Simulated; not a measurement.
# C3H3FO2Zn: results and run times by method

C3H3FO2Zn (SMILES [F][Zn-]1[O]C=CC=[O+]1) has 10 atoms, and is taken here as neutral and with spin multiplicity 3, which need not be its ground state. A run at the CCSD(T)/def2-SVP level (130 basis functions) needed 5.0 min, on 2 threads of an Arm Neoverse V1.

Neighbour distances include: Zn–F 1.76 Å, Zn–O 1.94 Å, C–O 1.29 Å, C–C 1.43 Å. Single points, computed with an electronic-structure code. Settings: unrestricted. Hardware for each run: 2 threads of an Arm Neoverse V1.

| Method | Basis | Energy (hartree) | Correlation energy (hartree) | Wall time | Notes |
| --- | --- | --- | --- | --- | --- |
| MP2 | def2-TZVPP (292 functions) | −2144.41866 | −1.97650 | 45 s | 11 frozen orbitals |
| CCSD(T) | def2-SVP (130 functions) | −2143.07400 | −1.31692 | 5.0 min | 11 frozen orbitals |

No cost ratio is given, since the runs differ in settings.

Another geometry was used too. Neighbour distances include: Zn–F 1.77 Å, Zn–O 1.93 Å, C–O 1.26 Å, C–C 1.39 Å. Single point, run with an electronic-structure code. Settings: def2-mTZVPP (177 functions); unrestricted; density fitting. RPA@HF (11 frozen orbitals) took 2.0 s on 4 threads of an AMD EPYC 9R45 (Zen 5). Result: energy −2143.96417 hartree, correlation energy −1.54409 hartree.

Another geometry was used too. Neighbour distances include: Zn–F 1.76 Å, Zn–O 1.94 Å, C–O 1.26 Å, C–C 1.40 Å. Single point, run with an electronic-structure code. Settings: def2-SVPD (187 functions); unrestricted. PBE0 took 18 s on 2 threads of an Arm Neoverse V1. Result: energy −2144.63419 hartree.

Another geometry was used too. Neighbour distances include: Zn–F 1.68 Å, Zn–O 1.84 Å, C–O 1.29 Å, C–C 1.40 Å. Single point, run with an electronic-structure code. Settings: def2-SVP (130 functions); unrestricted; no search from other starts. r²SCAN-D4 took 6.6 s on 2 threads of an Arm Neoverse V1. Result: energy −2145.02929 hartree.

The CCSD(T)/def2-SVP run was launched with `dft run input.yaml --threads 2 --pin off --max-ram 6090MiB --events-out events.jsonl --progress --plain --runs-dir runs`.

Times are wall-clock times, each measured once on a shared host, where other jobs can slow it. The times of the program are those of a development build of December 2026. Unless noted, its times include a search for a lower state from other starts. The results hold for the settings shown, and need not be converged.
